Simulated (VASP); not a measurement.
# AlN (F-43m) in VASP: a series of runs, part 2 of 3

VASP 6.6.1. The steps go on from the part before.

### 4 Elastic constants, PBE

This run uses another cell than the first one, of 10.13 Å³/atom, 0.931 times its volume.

The input, INCAR:

```
SYSTEM = AlN
PREC = Accurate
ENCUT = 600
EDIFF = 1E-8
ISMEAR = 0
SIGMA = 0.01
LREAL = .False.
LASPH = .True.
NELM = 100
ALGO = Normal
ISIF = 3
LWAVE = .False.
LCHARG = .False.
GGA = PE
NBANDS = 11
IBRION = 6
NFREE = 2
POTIM = 0.015
NSW = 1
```

The input, KPOINTS:

```
Automatic mesh
0
Gamma
  10 10 10
  0 0 0
```

The input, POSCAR:

```
AlN
1.0
    0.0000000000      2.1640311976      2.1640311976
    2.1640311976      0.0000000000      2.1640311976
    2.1640311976      2.1640311976      0.0000000000
Al N
1 1
Direct
    0.0000000000      0.0000000000      0.0000000000
    0.7500000000      0.7500000000      0.7500000000
```

Potentials or basis: VASP PAW PBE potentials, release 64 (Al, N).

Run with:

```
cat potpaw_PBE.64/Al/POTCAR potpaw_PBE.64/N/POTCAR > POTCAR
mpirun -np 1 vasp_std > vasp.out
```

OUTCAR:

```text
SYSTEM = AlN
   PREC = Accurate
   ENCUT = 600
   EDIFF = 1E-8
   ISMEAR = 0
   LREAL = .False.
   LASPH = .True.
   NELM = 100
   ISIF = 3
   GGA = PE
   IBRION = 6
   NFREE = 2
   POTIM = 0.015
   NSW = 1

 ion  position               nearest neighbor table
   1  0.000  0.000  0.000-   2 1.87   2 1.87   2 1.87   2 1.87
   2  0.750  0.750  0.750-   1 1.87   1 1.87   1 1.87   1 1.87

  LATTYP: Found a face centered cubic cell.
 ALAT       =     4.3280623952

  Lattice vectors:

 A1 = (   0.0000000000,   2.1640311976,   2.1640311976)
 A2 = (   2.1640311976,   0.0000000000,   2.1640311976)
 A3 = (   2.1640311976,   2.1640311976,   0.0000000000)

Analysis of symmetry for initial positions (statically):
=====================================================================
 Subroutine PRICEL returns:
 Original cell was already a primitive cell.

 Routine SETGRP: Setting up the symmetry group for a
 face centered cubic supercell.

 Subroutine GETGRP returns: Found 24 space group operations
 (whereof 24 operations were pure point group operations)
 out of a pool of 48 trial point group operations.

The static configuration has the point symmetry T_d .

Analysis of symmetry for dynamics (positions and initial velocities):
=====================================================================
 Subroutine PRICEL returns:
 Original cell was already a primitive cell.

 Routine SETGRP: Setting up the symmetry group for a
 face centered cubic supercell.

 Subroutine GETGRP returns: Found 24 space group operations
 (whereof 24 operations were pure point group operations)
 out of a pool of 48 trial point group operations.

The dynamic configuration has the point symmetry T_d .

 Subroutine INISYM returns: Found 24 space group operations
 (whereof 24 operations are pure point group operations),
 and found     1 'primitive' translations

----------------------------------------------------------------------------------------

                                     Primitive cell

  volume of cell :      20.2685

  direct lattice vectors                    reciprocal lattice vectors
     0.000000000  2.164031198  2.164031198    -0.231050273  0.231050273  0.231050273
     2.164031198  0.000000000  2.164031198     0.231050273 -0.231050273  0.231050273
     2.164031198  2.164031198  0.000000000     0.231050273  0.231050273 -0.231050273

  length of vectors
     3.060402269  3.060402269  3.060402269     0.400190813  0.400190813  0.400190813

  position of ions in fractional coordinates (direct lattice)
     0.000000000  0.000000000  0.000000000
     0.750000000  0.750000000  0.750000000

  ion indices of the primitive-cell ions
   primitive index   ion index
[... 304 lines left out ...]
--------------------------------------- Ionic step       17  -------------------------------------------

 number of electron       7.9999999 magnetization

 Free energy of the ion-electron system (eV)
  ---------------------------------------------------
  ext. energy  EPLUGINS =         0.00000000
  ---------------------------------------------------
  free energy    TOTEN  =       -14.81296973 eV

  energy without entropy =      -14.81296973  energy(sigma->0) =      -14.81296973

 E-fermi :   6.3569     XC(G=0): -11.0546

 val. band max:        6.2724525598   @ k =   0.0000   0.0000   0.0000
 cond. band min:       9.5643105180   @ k =   0.5000   0.5000   0.0000
 fundamental gap:      3.2918579582
 Fermi energy:         6.3568654793

 k-point     1 :       0.0000    0.0000    0.0000
  band No.  band energies     occupation
      1      -8.9102      2.00000
      2       6.1923      2.00000
      3       6.2328      2.00000
      4       6.2725      2.00000
      5      10.6747      0.00000
      6      19.0638      0.00000
      7      19.0690      0.00000
      8      19.0735      0.00000
      9      24.1418      0.00000
     10      24.1435      0.00000
     11      25.5471      0.00000
[... 309 lines left out ...]
 k-point    24 :       0.4000    0.3000    0.0000
  band No.  band energies     occupation
      1      -6.8282      2.00000
      2       2.0344      2.00000
      3       4.4911      2.00000
      4       4.8073      2.00000
      5      11.2137      0.00000
      6      15.9471      0.00000
      7      18.8261      0.00000
      8      21.1193      0.00000
      9      21.6694      0.00000
     10      27.8834      0.00000
     11      30.2210      0.00000

 [... further k-points ...]
[... 5 lines left out ...]
  --------------------------------------------------------------------------------------
  -------------------------------------------------------------------------------------
  Total        1.3445848      1.3509973      1.3509973      0.0000000     -0.1627893      0.0000000
  in kB      106.2865309    106.7934216    106.7934216      0.0000000    -12.8681452      0.0000000
  external PRESSURE =     106.6244580 kB  Pullay stress =       0.0000000 kB
[... 17 lines left out ...]
  FREE ENERGIE OF THE ION-ELECTRON SYSTEM (eV)
  ---------------------------------------------------
  free  energy   TOTEN  =       -14.8129697332 eV

  energy  without entropy=      -14.8129697332  energy(sigma->0) =      -14.81296973

 INTERNAL STRAIN TENSORS FROM STRAINED CELLS
 ============================================

 INTERNAL STRAIN TENSOR FOR ION    1 for displacements in x,y,z  (eV/Angst):
          X           Y           Z          XY          YZ          ZX
  --------------------------------------------------------------------------------
  x    -0.00000     0.00000    -0.00000    -0.00000   -10.85875    -0.00000
  y     0.00000     0.00000    -0.00000     0.00000     0.00000   -10.85847
  z    -0.00000     0.00000    -0.00000   -10.85885     0.00000    -0.00000

 INTERNAL STRAIN TENSORS FROM DISPLACED ATOMS
 ============================================

 INTERNAL STRAIN TENSOR FOR ION    1 for displacements in x,y,z  (eV/Angst):
          X           Y           Z          XY          YZ          ZX
  --------------------------------------------------------------------------------
  x    -0.00000     0.00000     0.00000     0.00000   -10.85161     0.00000
  y     0.00000    -0.00000     0.00000     0.00000     0.00000   -10.85161
  z     0.00000     0.00000    -0.00000   -10.85161     0.00000     0.00000

 INTERNAL STRAIN TENSOR FOR ION    2 for displacements in x,y,z  (eV/Angst):
          X           Y           Z          XY          YZ          ZX
  --------------------------------------------------------------------------------
  x    -0.00000    -0.00000    -0.00000     0.00000    10.84990     0.00000
  y    -0.00000     0.00000    -0.00000     0.00000     0.00000    10.84990
  z    -0.00000    -0.00000    -0.00000    10.84990     0.00000     0.00000

 Eigenvectors and eigenvalues of the dynamical matrix
 ----------------------------------------------------

   1 f  =   20.527727 THz   128.979512 2PiTHz  684.731267 cm-1    84.895819 meV
             X         Y         Z           dx          dy          dz
      0.000000  0.000000  0.000000    -0.085240   -0.578266   -0.000000
      3.246047  3.246047  3.246047     0.118324    0.802709   -0.000000
[... 21 lines left out ...]
   6 f/i=    0.000427 THz     0.002683 2PiTHz    0.014246 cm-1     0.001766 meV
             X         Y         Z           dx          dy          dz
      0.000000  0.000000  0.000000    -0.047603    0.808585    0.047603
      3.246047  3.246047  3.246047    -0.034293    0.582499    0.034293

--------------------------------------------------------------------------------------------------------

 ELASTIC MODULI CONTR FROM IONIC RELAXATION (kBar)
 Direction    XX          YY          ZZ          XY          YZ          ZX
 --------------------------------------------------------------------------------
 XX          -0.0000     -0.0000     -0.0000      0.0000     -0.0000      0.0000
 YY          -0.0000     -0.0000     -0.0000      0.0000      0.0000     -0.0000
 ZZ          -0.0000     -0.0000     -0.0000      0.0000      0.0000      0.0000
 XY           0.0000      0.0000      0.0000   -585.5984      0.0000      0.0000
 YZ          -0.0000      0.0000      0.0000      0.0000   -585.5984      0.0000
 ZX           0.0000     -0.0000      0.0000      0.0000      0.0000   -585.5984
 --------------------------------------------------------------------------------

 TOTAL ELASTIC MODULI (kBar)
 Direction    XX          YY          ZZ          XY          YZ          ZX
 --------------------------------------------------------------------------------
 XX        3084.4337   1818.3109   1818.3109     -0.0000     -0.0000      0.0000
 YY        1818.3109   3084.4337   1818.3109      0.0000      0.0000      0.0000
 ZZ        1818.3109   1818.3109   3084.4337      0.0000      0.0000      0.0000
 XY          -0.0000      0.0000      0.0000   1889.6175      0.0000      0.0000
 YZ          -0.0000      0.0000      0.0000      0.0000   1889.6175      0.0000
 ZX           0.0000      0.0000      0.0000      0.0000      0.0000   1889.6175
 --------------------------------------------------------------------------------
```

OSZICAR:

```text
N       E                     dE             d eps       ncg     rms          rms(c)
DAV:   1     0.146745668570E+02    0.14675E+02   -0.42678E+03  1034   0.701E+02
DAV:   2    -0.162123023795E+02   -0.30887E+02   -0.29633E+02  1228   0.154E+02
DAV:   3    -0.172443863781E+02   -0.10321E+01   -0.10307E+01  1264   0.275E+01
[... 182 lines left out ...]
DAV:   4    -0.148129722960E+02   -0.16010E-04   -0.20610E-04  4449   0.123E-01    0.269E-02
DAV:   5    -0.148129695985E+02    0.26975E-05   -0.77711E-06  4493   0.225E-02    0.587E-03
DAV:   6    -0.148129697194E+02   -0.12092E-06   -0.11962E-06  4416   0.837E-03    0.404E-03
DAV:   7    -0.148129697370E+02   -0.17554E-07   -0.81223E-08  4443   0.224E-03    0.143E-03
DAV:   8    -0.148129697332E+02    0.37958E-08   -0.20569E-08  2993   0.978E-04
  17 F= -.14812970E+02 E0= -.14812970E+02  d E =-.639137E-36
```

stdout:

```text
POSCAR found type information on POSCAR AlN
 POSCAR found :  2 types and       2 ions
 scaLAPACK will be used
 LDA part: xc-table for (Slater+PW92), standard interpolation
 POSCAR, INCAR and KPOINTS ok, starting setup
 FFT: planning ... GRIDC
 FFT: planning ... GRID_SOFT
 FFT: planning ... GRID
 WAVECAR not read
 entering main loop
 Found     2 degrees of freedom:
 Adding 6 more for cell shape distortion
 Finite differences POTIM= 0.01500 DOF=   8
 bond charge predicted
 Finite differences progress:
 bond charge predicted
 Finite differences progress:
 bond charge predicted
 Finite differences progress:
 bond charge predicted
 Finite differences progress:
 bond charge predicted
 Finite differences progress:
 bond charge predicted
 Finite differences progress:
 bond charge predicted
 Finite differences progress:
 bond charge predicted
 Finite differences progress:
 bond charge predicted
 Finite differences progress:
 bond charge predicted
 Finite differences progress:
 bond charge predicted
 Finite differences progress:
 bond charge predicted
 Finite differences progress:
 bond charge predicted
 Finite differences progress:
 bond charge predicted
 Finite differences progress:
 bond charge predicted
 Finite differences progress:
 bond charge predicted
 Finite differences progress:
```

It took 3.8 min on 1 thread of Intel Xeon Platinum 8375C at 2.90GHz (Ice Lake), shared host; peak memory 0.25 GiB.

What came out:

| Quantity | Value |
| --- | --- |
| Elastic constants C11, C12, C44 | 319, 192, 189 GPa |
| Voigt bulk modulus | 235 GPa |
| Highest phonon frequency at Γ, LO-TO splitting left out | 685 cm⁻¹ |

Phonon frequencies in cm⁻¹ (negative: imaginary):
| q point | frequencies |
| --- | --- |
| (0.000, 0.000, 0.000) | 0 0 0 685 685 685 |

Elastic tensor in Voigt notation (GPa, in the Cartesian axes of the cell as first typed):
```
319 192 192   0   0   0
192 319 192   0   0   0
192 192 319   0   0   0
  0   0   0 189   0   0
  0   0   0   0 189   0
  0   0   0   0   0 189
```

Clamped-ion elastic tensor (GPa):
```
319 192 192   0   0   0
192 319 192   0   0   0
192 192 319   0   0   0
  0   0   0 248   0   0
  0   0   0   0 248   0
  0   0   0   0   0 248
```

Pressure term: the cell is under a pressure of 10.6 GPa, the mean of the first three numbers on the first "in kB" line of OUTCAR. That line isn't among those quoted here. With IBRION = 6, VASP's tables follow a convention in which the nine constants of the upper-left block (C11, C12, …, C33) lack the cell's pressure, while stability, moduli and sound speeds follow from the slopes of stress against strain, which include it. So 10.6 GPa was added to those nine, and the others, such as C44, are unchanged. That makes C11 319 GPa in place of 308, and the Voigt bulk modulus 235 GPa in place of 224. The table in the OUTCAR excerpt is as VASP printed it.

Caveat: the cell is under stress, which shifts elastic constants.

(Part 2 of 3 ends here.)
